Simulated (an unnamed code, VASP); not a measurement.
# What r²SCAN cost for NbP

The system is a crystal of composition NbP. A relaxation of cell and atoms at the r²SCAN level (2 atoms, 6×6×6 k mesh) needed 16 s in the unnamed code, on 1 thread of an Intel Xeon Platinum 8488C (Sapphire Rapids).

Starting cell: 2 atoms, space group P-6m2, edges of 3.176, 3.176 and 3.120 Å, angles of 90°, 90° and 120°, 13.63 Å³ per atom. Relaxation of cell and atoms, computed with the unnamed code. Settings: plane waves to 500 eV with PAW; a 6×6×6 k mesh; no spin polarisation. r²SCAN took 16 s on 1 thread of an Intel Xeon Platinum 8488C (Sapphire Rapids). Result: relaxed volume 16.05 Å³/atom, no gap.

Starting cell: 2 atoms, space group P-6m2, edges of 3.330, 3.330 and 3.342 Å, angles of 90°, 90° and 120°, 16.04 Å³ per atom. Relaxation of cell and atoms, run with VASP 6.6.1. Settings: plane waves to 500 eV with PAW (Nb_sv, P); an 18×18×16 k mesh; no spin polarisation; PBE. Result: relaxed volume 16.03 Å³/atom, no gap.

The r²SCAN run was launched with `dft run input.yaml --threads 1 --pin off --max-ram 2560MiB --backend cpu --events-out ev --progress --plain --runs-dir out`.

Times are wall-clock times, each measured once on a host shared with other jobs, which makes it rough. The unnamed code was a development build of December 2026, and later builds may differ in speed. The results hold for the settings shown, and need not be converged.
